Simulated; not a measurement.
# How long does PBE0 take for C6H10Ti?

C6H10Ti has 17 atoms, and is taken here with a charge of +1 and with spin multiplicity 2. A run at the PBE0-D4/def2-TZVP level (291 basis functions) needed 2.8 min, on 4 threads of an Arm Neoverse N1. Every run below took under five minutes.

Neighbour distances: Ti–C 2.33 to 2.34 Å, C–C 1.42 to 1.50 Å, Ti–H 1.72 Å, C–H 1.10 to 1.11 Å. Single points, run with an electronic-structure code. Settings: def2-TZVP (291 functions); unrestricted; no search from other starts. Hardware for each run: 4 threads of an Arm Neoverse N1.

| Method | Energy (hartree) | Wall time | Notes |
| --- | --- | --- | --- |
| PBE-D4 | −1083.30604 | 42 s | started from an earlier run |
| LC-ωPBE | −1083.46131 | 53 s | started from an earlier run |
| PBE0-D4 | −1083.33801 | 2.8 min |  |

No ratio to PBE-D4 is drawn for LC-ωPBE or PBE0-D4, because of different settings or a start from an earlier run.

The PBE0-D4 run was launched with `dft run in.yaml --threads 4 --pin off --events-out ev --progress --plain --max-ram 4787MiB`.

Each time is the wall time of a single run on a host shared with other jobs, which makes it rough. The times of the program are those of a development build of December 2026. The results hold for the settings shown, and need not be converged.
